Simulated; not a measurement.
C2H6BKO: results and run times by method

C2H6BKO has 11 atoms, and is taken here as neutral and with spin multiplicity 1. A run at the r²SCAN-D4/def2-SVP level (110 basis functions) needed 6.3 s, on 2 threads of an AMD EPYC (Zen 3). Every run below took under ten seconds.

Neighbour distances include: K–O 2.13 Å, K–C 3.30 to 3.35 Å, K–B 2.50 Å, C–O 1.42 Å. Single points, run with an electronic-structure code. Each one ran with 2 threads of an AMD EPYC (Zen 3).

Method     Basis                     Energy (hartree)  Wall time  Notes
r²SCAN-D4  def2-SVP (110 functions)  −779.48959        6.3 s      no search from other starts
HF         STO-3G (39 functions)     −769.61598        0.94 s

No cost ratio is given, since the runs differ in settings.

The r²SCAN-D4/def2-SVP run was launched with:
    dft run input.yaml --threads 2 --pin off --max-ram 4350MiB --events-out events.jsonl --progress --plain --runs-dir runs

Each time is the wall time of a single run on a shared host, where other jobs can slow it. The times of the program are those of a development build of December 2026. Unless noted, its times include a search for a lower state from other starts. Results belong to these settings; their convergence is not shown here.
